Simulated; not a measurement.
# Timings for Si2H4OIF: PBE, CCSD(T) and more

Si2H4OIF (SMILES O[SiH](I)[SiH2]F) has 9 atoms, and is taken here as neutral and with spin multiplicity 1. A run at the CCSD(T)/def2-TZVPP level (252 basis functions) took 3.9 min, on 4 threads of an Intel Xeon Platinum 8175M (Skylake).

Neighbour distances include: Si–I 2.45 Å, Si–Si 2.34 Å, Si–F 1.60 Å, Si–O 1.64 Å. Single points, computed with an electronic-structure code. Settings: core potential. Hardware for each run: 4 threads of an Intel Xeon Platinum 8175M (Skylake).

| Method | Basis | Energy (hartree) | Correlation energy (hartree) | HOMO–LUMO gap (eV) | Dipole (D) | Wall time | Notes |
| --- | --- | --- | --- | --- | --- | --- | --- |
| PBE-D4 | def2-TZVPP (252 functions) | −1053.93142 | – | 4.45 | 2.08 | 3.3 s | also forces |
| r²SCAN-D4 | def2-TZVPP (252 functions) | −1054.40371 | – | 5.03 | 2.15 | 5.5 s | also forces |
| PBE0-D4 | def2-TZVPP (252 functions) | −1054.01513 | – | 6.41 | – | 4.2 s |  |
| ωB97M-V | def2-TZVPP (252 functions) | −1054.30487 | – | 10.21 | 2.19 | 17 s | also forces |
| ωB97X-V | def2-TZVPP (252 functions) | −1054.25187 | – | 10.66 | – | 10 s |  |
| B2PLYP | def2-TZVPP (252 functions) | −1053.90667 | – | – | – | 9.0 s | 16 frozen orbitals |
| MP2 | def2-QZVPP (456 functions) | −1052.90335 | −1.45863 | – | – | 27 s | 16 frozen orbitals |
| CCSD(T) | def2-TZVPP (252 functions) | −1052.67570 | −1.25907 | – | – | 3.9 min | 16 frozen orbitals |

With matching settings and hardware, r²SCAN-D4/def2-TZVPP took about 1.7 times as long as PBE-D4/def2-TZVPP, and ωB97M-V/def2-TZVPP about 5.0 times. No ratio to PBE-D4/def2-TZVPP is drawn for the other higher levels, since the runs differ in settings.

The CCSD(T)/def2-TZVPP run was launched with `dft run in.yaml --threads 4 --pin off --events-out ev --progress --plain --max-ram 10444MiB`.

Each time is the wall time of a single run on a host shared with other jobs, which makes it rough. The times of the program are those of a development build of December 2026. Unless noted, its times include a search for a lower state from other starts. The results hold for the settings shown, and need not be converged.
